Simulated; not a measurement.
# The cost of calculations on C2H3In

C2H3In (SMILES C=[CH][In]) has 6 atoms, and is taken here as neutral and with spin multiplicity 3, which need not be its ground state. A run at the PBE0/def2-TZVPD level (157 basis functions) finished in 1.7 min, on 1 thread of an Arm Neoverse V1. Every run below took under five minutes.

Neighbour distances: In–C 2.25 Å, C–C 1.34 Å, C–H 1.10 Å. Single point, computed with an electronic-structure code. Settings: def2-TZVPD (157 functions); unrestricted; core potential. PBE0 took 1.7 min on 1 thread of an Arm Neoverse V1. Result: energy −267.96204 hartree.

Another geometry was used too. Neighbour distances: In–C 2.31 Å, C–C 1.34 Å, C–H 1.09 to 1.10 Å. Single point, run with an electronic-structure code. Settings: def2-SVP (69 functions); unrestricted; no search from other starts; core potential. r²SCAN-D4 took 6.0 s on 1 thread of an Arm Neoverse V1. Result: energy −267.98391 hartree.

The PBE0/def2-TZVPD run was launched with `dft run input.yaml --threads 1 --pin off --max-ram 2610MiB --events-out events.jsonl --progress --plain --runs-dir runs`.

Times are wall-clock times, each measured once on a shared host, where other jobs can slow it. The times of the program are those of a development build of December 2026. Unless noted, its times include a search for a lower state from other starts. Results belong to these settings; their convergence is not shown here.
